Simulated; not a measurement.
# How long does RPA@PBE take for ZrN2?

ZrN2 has 3 atoms, and is taken here with a charge of +1 and with spin multiplicity 2. A run at the RPA@PBE/def2-SVP level (59 basis functions) finished in 41 s, on 1 thread of an AMD EPYC 7R13 (Zen 3). Every run below took under five minutes.

Neighbour distances: Zr–N 1.80 Å. Single points, run with an electronic-structure code. Settings: def2-SVP (59 functions); unrestricted; core potential. Each run used 1 thread of an AMD EPYC 7R13 (Zen 3).

| Method | Energy (hartree) | Correlation energy (hartree) | Wall time | Notes |
| --- | --- | --- | --- | --- |
| PBE | −155.87209 | – | 35 s |  |
| r²SCAN | −155.93364 | – | 96 s |  |
| HF | −154.89303 | – | 10 s |  |
| B3LYP | −155.97408 | – | 26 s |  |
| PBE0 | −155.82221 | – | 35 s |  |
| ωB97M-V | −155.83472 | – | 1.8 min |  |
| B2PLYP | −155.70221 | – | 39 s | 6 frozen orbitals |
| RPA@PBE | −155.43664 | −0.69231 | 41 s | 6 frozen orbitals |

No ratio to PBE is drawn for the higher levels, because of searches for a lower state. ⟨S²⟩ of the unrestricted determinant reaches 2.15, against 0.75 for a pure spin state.

The RPA@PBE run was launched with `dft run in.yaml --threads 1 --pin off --events-out ev --progress --plain --max-ram 4096MiB --backend cpu`.

Times are wall-clock times, each measured once on a shared host, where other jobs can slow it. The program was a development build of December 2026, and later builds may differ in speed. Unless noted, its times include a search for a lower state from other starts. The results hold for the settings shown, and need not be converged.
